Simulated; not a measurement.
# C4H4Sn: results and run times by method

C4H4Sn (SMILES [CH][C][Sn-2][CH+][CH2+]) has 9 atoms, and is taken here as neutral and with spin multiplicity 3, which need not be its ground state. A run at the PBE0/def2-TZVPD level (240 basis functions) finished in 16 s, on 2 threads of an AMD EPYC 7R43 (Zen 3).

Neighbour distances: Sn–C 2.15 to 2.18 Å, C–C 1.22 to 1.34 Å, C–H 1.08 to 1.10 Å. Single point, computed with an electronic-structure code. Settings: def2-TZVPD (240 functions); unrestricted; core potential. PBE0 took 16 s on 2 threads of an AMD EPYC 7R43 (Zen 3). Result: energy −368.81943 hartree.

Another geometry was used too. Neighbour distances: Sn–C 2.16 to 2.24 Å, C–C 1.21 to 1.33 Å, C–H 1.06 to 1.09 Å. Single point, run with an electronic-structure code. Settings: def2-SVP (102 functions); unrestricted; no search from other starts; core potential. r²SCAN-D4 took 5.1 s on 2 threads of an AMD EPYC 7R43 (Zen 3). Result: energy −368.81135 hartree.

The PBE0/def2-TZVPD run was launched with `dft run input.yaml --threads 2 --pin off --max-ram 5220MiB --events-out events.jsonl --progress --plain --runs-dir runs`.

Times are wall-clock times, each measured once on a host shared with other jobs, which makes it rough. The program was a development build of December 2026, and later builds may differ in speed. Unless noted, its times include a search for a lower state from other starts. The results hold for the settings shown, and need not be converged.
